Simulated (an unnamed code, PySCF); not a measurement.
# C2H4BFO2: results and run times by method

C2H4BFO2 (SMILES FB1OCCO1) has 10 atoms, and is taken here as neutral and with spin multiplicity 1. A run at the MP2/def2-TZVPP level (242 basis functions) finished in 6.6 s in the unnamed code, on 2 threads of an Intel Xeon at 2.7 GHz.

Neighbour distances include: B–F 1.32 Å, C–O 1.42 Å, B–O 1.36 Å, C–C 1.55 Å. NMR calculations, computed with PySCF 2.14.0 (with in-house routines). Settings: pcSseg-2 (272 functions); density fitting.

| Method | Mean C shielding (ppm) | Mean H shielding (ppm) | HOMO–LUMO gap (eV) |
| --- | --- | --- | --- |
| LDA | 107.4 | 26.31 | 6.41 |
| PBE | 107.4 | 26.82 | 6.44 |
| B3LYP | 108.7 | 27.13 | 8.20 |
| PBE0 | 115.0 | 27.04 | 8.75 |

Another geometry was used too. Neighbour distances include: C–O 1.43 Å, B–F 1.33 Å, B–O 1.37 Å, C–C 1.55 Å. Single points, computed with the unnamed code. Each run used 2 threads of an Intel Xeon at 2.7 GHz.

| Method | Basis | Energy (hartree) | Correlation energy (hartree) | Wall time | Notes |
| --- | --- | --- | --- | --- | --- |
| MP2 | def2-TZVPP (242 functions) | −353.35093 | −1.13266 | 6.6 s | 6 frozen orbitals |
| CCSD(T) | def2-SVP (104 functions) | −352.74743 | −0.95174 | 12 s | 6 frozen orbitals |

No ratio is drawn from the two times, since the runs differ in settings.

Another geometry was used too. Neighbour distances include: C–O 1.42 Å, B–F 1.32 Å, B–O 1.36 Å, C–C 1.55 Å. Single point, computed with the unnamed code. Settings: def2-SVP (104 functions); no search from other starts. r²SCAN-D4 took 1.4 s on 2 threads of an Intel Xeon at 2.7 GHz. Result: energy −353.46053 hartree.

The MP2/def2-TZVPP run was launched with `dft run input.yaml --threads 2 --pin off --max-ram 4350MiB --events-out events.jsonl --progress --plain --runs-dir runs`.

Times are wall-clock times, each measured once on a shared host, where other jobs can slow it. The unnamed code was a development build of December 2026, and later builds may differ in speed. Unless noted, its times include a search for a lower state from other starts. Results belong to these settings; their convergence is not shown here.
